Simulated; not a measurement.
# LiAlBSiH5 at 6 levels of theory: results, times and hardware

LiAlBSiH5 has 9 atoms, and is taken here as neutral and with spin multiplicity 1. A run at the CCSD(T)/def2-TZVPP level (204 basis functions) finished in 48 s, on 2 threads of an Arm Neoverse V1. Every run below took under a minute.

Neighbour distances include: Al–Si 2.72 Å, B–Si 1.94 Å, Al–B 2.27 Å, Li–Al 2.88 Å. Single points, computed with an electronic-structure code. Settings: def2-TZVPP (204 functions). Each run used 2 threads of an Arm Neoverse V1.

| Method | Energy (hartree) | Correlation energy (hartree) | HOMO–LUMO gap (eV) | Wall time | Notes |
| --- | --- | --- | --- | --- | --- |
| PBE-D4 | −566.94003 | – | – | 2.6 s |  |
| r²SCAN-D4 | −567.21330 | – | – | 6.0 s |  |
| B3LYP-D4 | −567.36025 | – | – | 3.7 s |  |
| PBE0-D4 | −567.00319 | – | 2.99 | 3.7 s |  |
| ωB97M-V | −567.21357 | – | – | 14 s |  |
| CCSD(T) | −566.31214 | −0.44904 | – | 48 s | 11 frozen orbitals |

At the same numerical settings on the same kind of machine, r²SCAN-D4 took about 2.3 times as long as PBE-D4, ωB97M-V about 5.2 times and CCSD(T) about 18 times.

The CCSD(T) run was launched with `dft run in.yaml --threads 2 --pin off --events-out ev --progress --plain --max-ram 4352MiB`.

Each time is the wall time of a single run on a shared host, where other jobs can slow it. The times of the program are those of a development build of December 2026. Unless noted, its times include a search for a lower state from other starts. Results belong to these settings; their convergence is not shown here.
